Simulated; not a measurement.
# SnNH2Cl2: results and run times by method

SnNH2Cl2 (SMILES [NH2][Sn]([Cl])[Cl]) has 6 atoms, and is taken here as neutral and with spin multiplicity 2. A run at the CCSD(T)/def2-TZVPP level (193 basis functions) finished in 5.6 min, on 4 threads of an Arm Neoverse V1. Every run below took under ten minutes.

Neighbour distances: Sn–Cl 2.35 Å, Sn–N 2.04 Å, N–H 1.01 Å. Single points, computed with an electronic-structure code. Settings: unrestricted; core potential. Each one ran with 4 threads of an Arm Neoverse V1.

| Method | Basis | Energy (hartree) | Correlation energy (hartree) | Dipole (D) | Wall time | Notes |
| --- | --- | --- | --- | --- | --- | --- |
| BLYP-D4 | def2-TZVPP (193 functions) | −1190.74097 | – | – | 2.7 s |  |
| revPBE-D4 | def2-TZVPP (193 functions) | −1190.67611 | – | – | 2.7 s |  |
| B97M-V | def2-TZVPP (193 functions) | −1190.55170 | – | – | 11 s |  |
| r²SCAN-D4 | def2-TZVPP (193 functions) | −1190.79434 | – | 3.96 | 7.0 s | also forces |
| HSE06-D4 | def2-TZVPP (193 functions) | −1190.42370 | – | – | 5.0 s |  |
| PBE0-D4 | def2-TZVPP (193 functions) | −1190.44323 | – | – | 4.4 s |  |
| r²SCANh-D4 | def2-TZVPP (193 functions) | −1190.77530 | – | – | 8.5 s |  |
| B2PLYP | def2-TZVPP (193 functions) | −1190.28624 | – | – | 7.5 s | 15 frozen orbitals |
| MP2 | def2-QZVPP (339 functions) | −1189.29894 | −1.15791 | – | 18 s | 15 frozen orbitals |
| RPA@PBE | def2-TZVPP (193 functions) | −1189.42907 | −1.38332 | – | 7.0 s | 15 frozen orbitals |
| CCSD(T) | def2-TZVPP (193 functions) | −1189.06729 | −0.95739 | – | 5.6 min | 15 frozen orbitals |

No ratio to BLYP-D4/def2-TZVPP is drawn for the higher levels, because of different settings or searches for a lower state.

The CCSD(T)/def2-TZVPP run was launched with `dft run in.yaml --threads 4 --pin off --events-out ev --progress --plain --max-ram 10444MiB`.

Times are wall-clock times, each measured once on a host shared with other jobs, which makes it rough. The times of the program are those of a development build of December 2026. Unless noted, its times include a search for a lower state from other starts. Results belong to these settings; their convergence is not shown here.
